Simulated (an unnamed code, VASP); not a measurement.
# What r²SCAN cost for CsGaH4

The system is a crystal of composition CsGaH4. A relaxation of cell and atoms at the r²SCAN+rVV10 level (12 atoms, 4×4×4 k mesh) finished in 33 s in the unnamed code, on 4 threads of an Arm Neoverse V1.

Starting cell: 12 atoms, space group P4_2/nmc, edges of 5.459, 5.459 and 7.664 Å, angles of 90°, 19.03 Å³ per atom. Relaxation of cell and atoms, run with the unnamed code. Settings: plane waves to 500 eV with PAW; a 4×4×4 k mesh; no spin polarisation. r²SCAN+rVV10 took 33 s on 4 threads of an Arm Neoverse V1. Result: relaxed volume 19.21 Å³/atom, gap 4.90 eV.

The cell is the same as at the start above. Single point with forces and stress, computed with VASP 6.6.1. Settings: plane waves to 500 eV with PAW (Cs_sv, Ga_d, H); a 4×4×4 k mesh; no spin polarisation; PBEsol. Result: gap 4.36 eV, pressure −0.1 GPa, largest force 0.026 eV/Å.

The r²SCAN+rVV10 run was launched with `dft run input.yaml --threads 4 --pin off --max-ram 4608MiB --backend cpu --events-out ev --progress --plain --runs-dir out`.

Each time is the wall time of a single run on a shared host, where other jobs can slow it. The unnamed code was a development build of December 2026, and later builds may differ in speed. Gaps are read on the k mesh, which can miss the band edges. Results belong to these settings; their convergence is not shown here.
